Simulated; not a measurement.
# Timings for AlBr2F: MP2 and CCSD(T)

AlBr2F has 4 atoms, and is taken here as neutral and with spin multiplicity 3, which need not be its ground state. A run at the CCSD(T)/def2-SVP level (96 basis functions) finished in 31 s, on 2 threads of an Arm Neoverse V1. Every run below took under a minute.

Neighbour distances: Br–Br 2.92 Å, Al–Br 2.45 Å, Al–F 1.67 Å. Single points, computed with an electronic-structure code. Settings: unrestricted. Each one ran with 2 threads of an Arm Neoverse V1.

| Method | Basis | Energy (hartree) | Correlation energy (hartree) | Wall time | Notes |
| --- | --- | --- | --- | --- | --- |
| MP2 | def2-TZVPP (169 functions) | −5487.19290 | −0.84933 | 13 s | 24 frozen orbitals |
| CCSD(T) | def2-SVP (96 functions) | −5486.20534 | −0.70945 | 31 s | 24 frozen orbitals |

No ratio is drawn from the two times, since the runs differ in settings.

The CCSD(T)/def2-SVP run was launched with `dft run input.yaml --threads 2 --pin off --max-ram 5220MiB --events-out events.jsonl --progress --plain --runs-dir runs`.

Each time is the wall time of a single run on a host shared with other jobs, which makes it rough. The times of the program are those of a development build of December 2026. Unless noted, its times include a search for a lower state from other starts. The results hold for the settings shown, and need not be converged.
